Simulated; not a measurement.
# Timings for HfNi: PBEsol and r²SCAN

The system is a periodic cell of composition HfNi. A run at the r²SCAN level (4 atoms, 14×10×10 k mesh) needed 75 s, on 2 threads of an Intel Xeon Platinum 8488C (Sapphire Rapids). Every run below took under five minutes.

Cell: 4 atoms, edges of 3.212, 4.024 and 5.105 Å, angles of 90°, 107.7° and 90°, 15.72 Å³ per atom. Single points with forces, stress and bands on a path, computed with an electronic-structure code. Settings: a 14×10×10 k mesh; no spin polarisation. Hardware for each run: 2 threads of an Intel Xeon Platinum 8488C (Sapphire Rapids).

| Method | Basis | Gap (eV) | Pressure (GPa) | Largest force (eV/Å) | Wall time | Notes |
| --- | --- | --- | --- | --- | --- | --- |
| PBEsol | PAW, 420 eV | none | 0.0 | 0.001 | 38 s | also fields on a grid |
| r²SCAN | PAW, 500 eV | none | 2.8 | 0.028 | 75 s |  |

No cost ratio is given, since the runs differ in settings.

The r²SCAN run was launched with `dft run input.yaml --threads 2 --pin off --max-ram 5120MiB --backend cpu --events-out ev --progress --plain --runs-dir out`.

Times are wall-clock times, each measured once on a shared host, where other jobs can slow it. The program was a development build of December 2026, and later builds may differ in speed. The results hold for the settings shown, and need not be converged.
